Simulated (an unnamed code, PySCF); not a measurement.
# CHCl3 at 5 levels of theory: results, times and hardware

CHCl3 has 5 atoms, and is taken here with a charge of −1 and with spin multiplicity 2.

Neighbour distances: C–Cl 1.77 Å, C–H 1.10 Å. Single points, computed with PySCF 2.14.0 (with in-house routines). Settings: ma-def2-TZVP (164 functions); unrestricted; density fitting. Each run used 1 thread of an Intel Xeon Platinum 8581C (Emerald Rapids).

| Method | Energy (hartree) | Wall time |
| --- | --- | --- |
| LDA | −1414.55611 | 6.8 s |
| HF | −1416.93317 | 2.1 s |
| CAM-B3LYP-D3(BJ) | −1419.34968 | 8.2 s |
| PBE0-D3(BJ) | −1418.83839 | 11 s |

At the same numerical settings on the same kind of machine, PBE0-D3(BJ) took about 1.6 times as long as LDA. The highest filled level lies above zero in at least one run, where the extra charge is then held only by the finite basis.

Another geometry was used too. Neighbour distances: C–Cl 1.76 Å, C–H 1.08 Å. Single point, run with the unnamed code. Settings: cc-pVTZ (146 functions); unrestricted; B2PLYP (16 frozen orbitals). Result: energy −1418.89750 hartree.

The B2PLYP/cc-pVTZ run was launched with `dft run molecule.yaml --threads 1 --pin off --max-ram 3480MiB --events-out events.jsonl --progress --plain --runs-dir runs`.

Each time is the wall time of a single run on a host shared with other jobs, which makes it rough. The results hold for the settings shown, and need not be converged.
